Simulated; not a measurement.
# CH5BFSi: results and run times by method

CH5BFSi (SMILES B[C+](F)[SiH3]) has 9 atoms, and is taken here with a charge of +1 and with spin multiplicity 1. A run at the CCSD(T)/def2-TZVPP level (205 basis functions) took 73 s, on 2 threads of an Intel Xeon Platinum 8259CL (Cascade Lake). Every run below took under five minutes.

Neighbour distances include: Si–C 1.96 Å, C–F 1.27 Å, B–C 1.53 Å, Si–H 1.48 Å. Single points, computed with an electronic-structure code. Settings: def2-TZVPP (205 functions). Hardware for each run: 2 threads of an Intel Xeon Platinum 8259CL (Cascade Lake).

| Method | Energy (hartree) | Correlation energy (hartree) | HOMO–LUMO gap (eV) | Wall time | Notes |
| --- | --- | --- | --- | --- | --- |
| PBE-D4 | −454.63867 | – | – | 3.2 s |  |
| r²SCAN-D4 | −454.86874 | – | – | 5.0 s |  |
| B3LYP-D4 | −455.02151 | – | – | 4.5 s |  |
| PBE0-D4 | −454.67509 | – | 5.62 | 4.1 s |  |
| ωB97M-V | −454.89276 | – | – | 11 s |  |
| CCSD(T) | −454.21919 | −0.66249 | – | 73 s | 8 frozen orbitals |

On like hardware and at like settings, r²SCAN-D4 took about 1.5 times as long as PBE-D4, ωB97M-V about 3.4 times and CCSD(T) about 23 times.

The CCSD(T) run was launched with `dft run in.yaml --threads 2 --pin off --events-out ev --progress --plain --max-ram 4352MiB`.

Times are wall-clock times, each measured once on a host shared with other jobs, which makes it rough. The times of the program are those of a development build of December 2026. Unless noted, its times include a search for a lower state from other starts. Results belong to these settings; their convergence is not shown here.
